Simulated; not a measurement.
# What wPBEh and revPBE0 cost for Si2H3OClF2

Si2H3OClF2 (SMILES F[Si](F)(Cl)O[SiH3]) has 9 atoms, and is taken here as neutral and with spin multiplicity 3, which need not be its ground state. A run at the revPBE0-D3(BJ)-ATM/def2-TZVPP level (261 basis functions) needed 82 s, on 4 threads of an Intel Xeon Platinum 8259CL (Cascade Lake). Every run below took under five minutes.

Neighbour distances: Si–Cl 2.01 Å, Si–F 1.57 Å, Si–O 1.59 to 1.64 Å, Si–H 1.48 Å. Single points, computed with an electronic-structure code. Settings: restricted open-shell. Each one ran with 4 threads of an Intel Xeon Platinum 8259CL (Cascade Lake).

| Method | Basis | Energy (hartree) | Dipole (D) | Wall time | Notes |
| --- | --- | --- | --- | --- | --- |
| wPBEh | def2-mTZVPP (168 functions) | −1315.45105 | 1.48 | 43 s | density fitting; also forces |
| revPBE0-D3(BJ)-ATM | def2-TZVPP (261 functions) | −1315.75861 | – | 82 s |  |

No ratio is drawn from the two times, since the runs differ in settings.

The revPBE0-D3(BJ)-ATM/def2-TZVPP run was launched with `dft run in.yaml --threads 4 --pin off --events-out ev --progress --plain --max-ram 10444MiB`.

Each time is the wall time of a single run on a shared host, where other jobs can slow it. The program was a development build of December 2026, and later builds may differ in speed. Unless noted, its times include a search for a lower state from other starts. Results belong to these settings; their convergence is not shown here.
